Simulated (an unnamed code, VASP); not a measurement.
# How long does r²SCAN take for SrAu2Te2?

The system is a crystal of composition SrAu2Te2. A relaxation of cell and atoms at the r²SCAN+rVV10 level (5 atoms, 8×8×8 k mesh) took 2.8 min in the unnamed code, on 2 threads of an AMD EPYC (Zen 3).

Starting cell: 5 atoms, space group I4/mmm, edges of 6.811 Å, angles of 139.3°, 139.3° and 59°, 26.64 Å³ per atom. Relaxation of cell and atoms, run with the unnamed code. Settings: plane waves to 500 eV with PAW; an 8×8×8 k mesh; no spin polarisation. r²SCAN+rVV10 took 2.8 min on 2 threads of an AMD EPYC (Zen 3). Result: relaxed volume 27.16 Å³/atom, no gap.

Another cell: 5 atoms, space group I4/mmm, edges of 7.978 Å, angles of 149.7°, 149.7° and 43.4°, 25.85 Å³ per atom. Single point with forces and stress, computed with VASP 6.6.1. Settings: plane waves to 500 eV with PAW (Au, Sr_sv, Te); a 6×6×6 k mesh; no spin polarisation; PBEsol. Result: gap 0.05 eV, pressure 0.0 GPa, largest force 0.020 eV/Å.

The r²SCAN+rVV10 run was launched with `dft run input.yaml --threads 2 --pin off --max-ram 2211MiB --backend cpu --events-out ev --progress --plain --runs-dir out`.

Each time is the wall time of a single run on a shared host, where other jobs can slow it. The unnamed code was a development build of December 2026, and later builds may differ in speed. Gaps are read on the k mesh, which can miss the band edges. The results hold for the settings shown, and need not be converged.
